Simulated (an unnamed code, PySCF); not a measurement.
# Timings for C6H8ClF: r²SCAN and more

C6H8ClF (SMILES FC12CCCC1C2Cl) has 16 atoms, and is taken here as neutral and with spin multiplicity 1. An NMR calculation at the PBE0/pcSseg-1 level (183 basis functions) finished in PySCF.

Neighbour distances: C–Cl 1.75 Å, C–F 1.36 Å, C–C 1.50 to 1.54 Å, C–H 1.08 to 1.09 Å. Single points, run with the unnamed code. Each one ran with 4 threads of an Intel Xeon Platinum 8259CL (Cascade Lake).

| Method | Basis | Energy (hartree) | Wall time | Notes |
| --- | --- | --- | --- | --- |
| r²SCAN-D4 | def2-SVP (156 functions) | −792.86096 | 2.0 s | no search from other starts |
| HF | STO-3G (52 functions) | −781.71079 | 0.34 s |  |

No cost ratio is given, since the runs differ in settings.

Neighbour distances: C–Cl 1.75 Å, C–F 1.36 Å, C–C 1.50 to 1.54 Å, C–H 1.08 to 1.09 Å. NMR calculation with field gradients, computed with PySCF 2.14.0 (with in-house routines). Settings: pcSseg-1 (183 functions); density fitting; PBE0. Result: mean C shielding 143.7 ppm, mean H shielding 29.81 ppm, HOMO–LUMO gap 8.28 eV.

The r²SCAN-D4/def2-SVP run was launched with `dft run input.yaml --threads 4 --pin off --max-ram 7830MiB --events-out events.jsonl --progress --plain --runs-dir runs`.

Each time is the wall time of a single run on a host shared with other jobs, which makes it rough. The times of the unnamed code are those of a development build of December 2026. Unless noted, its times include a search for a lower state from other starts. Results belong to these settings; their convergence is not shown here.
